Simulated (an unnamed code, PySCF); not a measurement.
# BH2O3 at 2 levels of theory: results, times and hardware

BH2O3 (SMILES [O]B(O)O) has 6 atoms, and is taken here as neutral and with spin multiplicity 2. A run at the M06-2X/def2-TZVP level (136 basis functions) finished in 26 s in PySCF, on 1 thread of an Arm Neoverse N1.

Neighbour distances: B–O 1.35 to 1.37 Å, O–H 0.96 Å. Single point, run with PySCF 2.14.0 (with in-house routines). Settings: def2-TZVP (136 functions); unrestricted; density fitting. M06-2X took 26 s on 1 thread of an Arm Neoverse N1. Result: energy −251.82074 hartree, dipole 1.96 D.

Neighbour distances at the start: B–O 1.43 to 1.47 Å, O–H 1.02 to 1.04 Å. Geometry optimisation, computed with the unnamed code. Settings: def2-SVP (66 functions); unrestricted; LDA. Result: energy −249.71509 hartree, dipole 0.62 D.

Each time is the wall time of a single run on a shared host, where other jobs can slow it. The unnamed code was a development build of December 2026. The results hold for the settings shown, and need not be converged.
